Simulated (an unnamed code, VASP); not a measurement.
# The cost of calculations on WB2N4

The system is a crystal of composition WB2N4. A relaxation of cell and atoms at the r²SCAN+rVV10 level (7 atoms, 8×8×8 k mesh) took 69 s in the unnamed code, on 4 threads of an Arm Neoverse V1.

Starting cell: 7 atoms, space group I-4, edges of 4.599 Å, angles of 125.7°, 125.7° and 80.4°, 8.85 Å³ per atom. Relaxation of cell and atoms, computed with the unnamed code. Settings: plane waves to 500 eV with PAW; an 8×8×8 k mesh; no spin polarisation. r²SCAN+rVV10 took 69 s on 4 threads of an Arm Neoverse V1. Result: relaxed volume 8.85 Å³/atom, gap 0.84 eV.

The cell is the same as at the start above. Single point with forces, stress and fields on a grid, computed with VASP 6.6.1. Settings: plane waves to 600 eV with PAW (B, N, W_sv); a 6×6×6 k mesh; no spin polarisation; PBEsol. Result: gap 0.54 eV, pressure 1.1 GPa, largest force 0.145 eV/Å.

The r²SCAN+rVV10 run was launched with `dft run input.yaml --threads 4 --pin off --max-ram 4608MiB --backend cpu --events-out ev --progress --plain --runs-dir out`.

Times are wall-clock times, each measured once on a shared host, where other jobs can slow it. The times of the unnamed code are those of a development build of December 2026. Gaps are read on the k mesh, which can miss the band edges. The results hold for the settings shown, and need not be converged.
